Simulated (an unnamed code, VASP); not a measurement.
# In2As2: results and run times by method

The system is an interface cell of composition In2As2.

Cell: 4 atoms, edges of 4.304, 4.304 and 6.082 Å, angles of 90°. Single points with forces, populations and analysis of states, computed with the unnamed code. Settings: a 4×4×2 k mesh; no spin polarisation. Each one ran with one NVIDIA GB300 GPU and 8 threads of an Arm Neoverse V2.

| Method | Basis | Gap (eV) |
| --- | --- | --- |
| r²SCAN | PAW, 500 eV | 0.14 |
| HSE06 | PAW, 420 eV | 0.43 |

The cell is the same as above. Single points with forces and stress, run with VASP 6.6.1. Settings: no spin polarisation.

| Method | Basis | k mesh | Gap (eV) | Wall time | Hardware | Notes |
| --- | --- | --- | --- | --- | --- | --- |
| PBEsol | PAW (As, In_d), 400 eV | 6×6×4 | none | 46 s | 1 MPI rank, Intel Xeon (Emerald Rapids) | also fields on a grid |
| r²SCAN | PAW (As, In_d), 440 eV | 4×4×2 | 0.14 | 3.9 min | 1 MPI rank, Intel Xeon Platinum 8259CL (Cascade Lake) |  |
| HSE06 | PAW (As, In_d), 400 eV | 4×4×2 | 0.43 | 20 min | 1 MPI rank, AMD EPYC (Zen 5) |  |

No ratio to PBEsol is drawn for r²SCAN or HSE06, since the runs differ in hardware and settings. The times of r²SCAN and HSE06 include a first step with PBE, which took 32 s and 14 s.

Each step of the HSE06 (VASP) run was launched with `mpirun -np 1 vasp_std > vasp.out`.

Times are wall-clock times, each measured once on a shared host, where other jobs can slow it. Gaps lie between the cell's highest filled and lowest empty level on the k mesh. Results belong to these settings; their convergence is not shown here.
